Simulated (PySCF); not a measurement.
# The cost of calculations on C5H9FO

C5H9FO (SMILES CCOCC=CF) has 16 atoms, and is taken here as neutral and with spin multiplicity 1. An NMR calculation at the PBE0/pcSseg-1 level (164 basis functions) needed 21 s in PySCF, on 1 thread of an Arm Neoverse V2.

Neighbour distances: C–F 1.35 Å, C–O 1.41 Å, C–C 1.32 to 1.53 Å, C–H 1.08 to 1.10 Å. NMR calculations, computed with PySCF 2.14.0 (with in-house routines). Settings: density fitting. Each run used 1 thread of an Arm Neoverse V2.

| Method | Basis | Mean C shielding (ppm) | Mean H shielding (ppm) | HOMO–LUMO gap (eV) | Wall time | Notes |
| --- | --- | --- | --- | --- | --- | --- |
| OLYP | 6-311+G(2d,p) (243 functions) | 100.7 | 28.16 | 5.27 | 27 s | continuum solvent, acetonitrile; also field gradients |
| OPBE | def2-SVP (143 functions) | 114.0 | 28.29 | 5.26 | 19 s |  |
| PBE0 | pcSseg-1 (164 functions) | 98.3 | 28.07 | 7.72 | 21 s | also field gradients and fields on a grid |

No ratio to OLYP/6-311+G(2d,p) is drawn for PBE0/pcSseg-1, since the runs differ in settings.

Times are wall-clock times, each measured once on a host shared with other jobs, which makes it rough. The results hold for the settings shown, and need not be converged.
